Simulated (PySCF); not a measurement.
# What PBE and B3LYP cost for C5H7F

C5H7F (SMILES FC=CC1CC1) has 13 atoms, and is taken here as neutral and with spin multiplicity 1. An NMR calculation at the B3LYP/pcSseg-1 level (137 basis functions) needed 11 s in PySCF, on 1 thread of an Arm Neoverse V1. Every run below took under a minute.

Neighbour distances: C–F 1.33 Å, C–C 1.33 to 1.51 Å, C–H 1.09 Å. NMR calculations, computed with PySCF 2.14.0 (with in-house routines). Settings: pcSseg-1 (137 functions); density fitting. Each one ran with 1 thread of an Arm Neoverse V1.

| Method | Mean C shielding (ppm) | Mean H shielding (ppm) | HOMO–LUMO gap (eV) | Wall time |
| --- | --- | --- | --- | --- |
| LDA | 114.7 | 28.49 | 4.85 | 14 s |
| PBE | 116.6 | 28.93 | 4.91 | 17 s |
| B3LYP | 115.6 | 29.16 | 6.64 | 11 s |
| BHandHLYP | 121.3 | 29.24 | 9.25 | 11 s |
| PBE0 | 121.4 | 29.02 | 7.09 | 11 s |

At the same numerical settings on the same kind of machine, PBE0 took about 0.67 times as long as PBE. A ratio under one can come from fewer iterations or a quieter host.

Times are wall-clock times, each measured once on a shared host, where other jobs can slow it. The results hold for the settings shown, and need not be converged.
